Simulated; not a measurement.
# The cost of calculations on Zn16Se16F

The system is a supercell of composition Zn16Se16F with a charge of −1 per cell. A run at the HSE06 level (33 atoms, 1×1×1 shifted k mesh) finished in 3.1 min, on 8 threads of an Arm Neoverse V1.

Cell: 33 atoms, edges of 9.812 Å, angles of 109.5°, 22.04 Å³ per atom. Single points with forces, run with an electronic-structure code. Settings: no spin polarisation. Each run used 8 threads of an Arm Neoverse V1.
- LDA (plane waves to 420 eV with PAW (an earlier set); 1×1×1 shifted mesh): 10 s; gap 2.96 eV, largest force 0.184 eV/Å
- PBE (plane waves to 420 eV with PAW (an earlier set); 2×2×2 shifted mesh): 41 s; gap 3.12 eV, largest force 0.025 eV/Å
- r²SCAN (plane waves to 500 eV with PAW (an earlier set); 1×1×1 shifted mesh): 21 s; gap 3.67 eV, largest force 0.168 eV/Å
- HSE06 (plane waves to 420 eV with PAW (an earlier set); 1×1×1 shifted mesh): 3.1 min; gap 4.34 eV, largest force 0.131 eV/Å

With matching settings and hardware, HSE06 took about 19 times as long as LDA. No ratio to LDA is drawn for r²SCAN, since the runs differ in settings. The gap is 1.38 eV wider with HSE06 than with LDA.

The HSE06 run was launched with `dft run input.yaml --threads 8 --pin off --max-ram 19783MiB --backend cpu --events-out ev --progress --plain --runs-dir out`.

Each time is the wall time of a single run on a host shared with other jobs, which makes it rough. The times of the program are those of a development build of December 2026. Gaps lie between the cell's highest filled and lowest empty level on the k mesh. The 1×1×1 mesh is coarse, and a denser one would cost more. The results hold for the settings shown, and need not be converged.
